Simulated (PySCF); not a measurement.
# C2H5GaOP at 2 levels of theory: results, times and hardware

C2H5GaOP has 10 atoms, and is taken here with a charge of +1 and with spin multiplicity 1. An NMR calculation at the PBE0/pcSseg-1 level (141 basis functions) needed 12 s in PySCF, on 1 thread of an Arm Neoverse V2. Every run below took under a minute.

Neighbour distances include: Ga–O 2.19 Å, C–P 1.68 Å, C–O 1.38 to 1.43 Å, P–H 1.43 Å. NMR calculation, computed with PySCF 2.14.0 (with in-house routines). Settings: pcSseg-1 (141 functions); density fitting. PBE0 took 12 s on 1 thread of an Arm Neoverse V2. Result: mean C shielding 62.1 ppm, mean H shielding 25.92 ppm, HOMO–LUMO gap 4.42 eV.

The geometry is the same as above. Single point, run with PySCF 2.14.0 (with in-house routines). Settings: def2-TZVP (208 functions); density fitting. ωB97X-D3(BJ) took 15 s on 1 thread of an Arm Neoverse V2. Result: energy −2420.46153 hartree, HOMO–LUMO gap 8.61 eV.

Times are wall-clock times, each measured once on a host shared with other jobs, which makes it rough. Results belong to these settings; their convergence is not shown here.
